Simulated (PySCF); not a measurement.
# C3H6OZn at 5 levels of theory: results, times and hardware

C3H6OZn has 11 atoms, and is taken here with a charge of +2 and with spin multiplicity 1. A run at the B3LYP-D3(BJ)/def2-TZVP level (208 basis functions) took 9.9 s in PySCF, on 1 thread of an Arm Neoverse V2.

Neighbour distances: Zn–O 1.85 Å, C–O 1.27 Å, C–C 1.47 Å, C–H 1.10 to 1.11 Å. Single points, computed with PySCF 2.14.0 (with in-house routines). Settings: def2-TZVP (208 functions); density fitting. Each one ran with 1 thread of an Arm Neoverse V2.

| Method | Energy (hartree) | HOMO–LUMO gap (eV) | Wall time |
| --- | --- | --- | --- |
| BP86-D3(BJ) | −1972.12796 | 1.92 | 19 s |
| M06-L | −1971.78607 | 2.53 | 30 s |
| B3LYP-D3(BJ) | −1971.92811 | 3.32 | 9.9 s |
| LC-ωPBE | −1971.50087 | 8.72 | 21 s |
| PBE0-D3(BJ) | −1971.39672 | 3.87 | 8.8 s |

At the same numerical settings on the same kind of machine, PBE0-D3(BJ) took about 0.46 times as long as BP86-D3(BJ). A ratio under one can come from fewer iterations or a quieter host. No ratio to BP86-D3(BJ) is drawn for M06-L, since the runs differ in settings.

Each time is the wall time of a single run on a host shared with other jobs, which makes it rough. Results belong to these settings; their convergence is not shown here.
